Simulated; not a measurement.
C3H11BO4: results and run times by method

C3H11BO4 has 19 atoms, and is taken here as neutral and with spin multiplicity 1. A run at the CCSD(T)/def2-TZVPP level took 13 s, on one NVIDIA H100 GPU and 2 threads of an AMD EPYC 7R13 (Zen 3). Every run below took under a minute.

Neighbour distances: C–O 1.40 Å, B–O 1.38 to 1.59 Å, O–H 0.97 to 1.20 Å, C–H 1.10 to 1.11 Å. The geometry comes from a search for a transition state. Single points, run with an electronic-structure code. Settings: def2-TZVPP. Each run used one NVIDIA H100 GPU and 2 threads of an AMD EPYC 7R13 (Zen 3).

Method     Energy (hartree)  Dipole (D)  Wall time  Notes
PBE-D4     −446.44396        1.69        2.1 s      also forces
r²SCAN-D4  −446.72610        1.72        2.4 s      also forces
B3LYP-D4   −446.99452        1.74        2.1 s      also forces
PBE0-D4    −446.46696        1.74        2.3 s      also forces
ωB97M-V    −446.78923        1.74        3.6 s      also forces
PBE-QIDH   −446.39908        –           2.4 s
MP2        −446.01511        –           1.8 s
CCSD(T)    −446.12353        –           13 s

No ratio to PBE-D4 is drawn for the higher levels, because of different settings or a GPU on a shared host.

Times are wall-clock times, each measured once on a shared host, where other jobs can slow it. Other jobs may have used the GPU too. The program was a development build of December 2026, and later builds may differ in speed. Unless noted, its times include a search for a lower state from other starts. The results hold for the settings shown, and need not be converged.
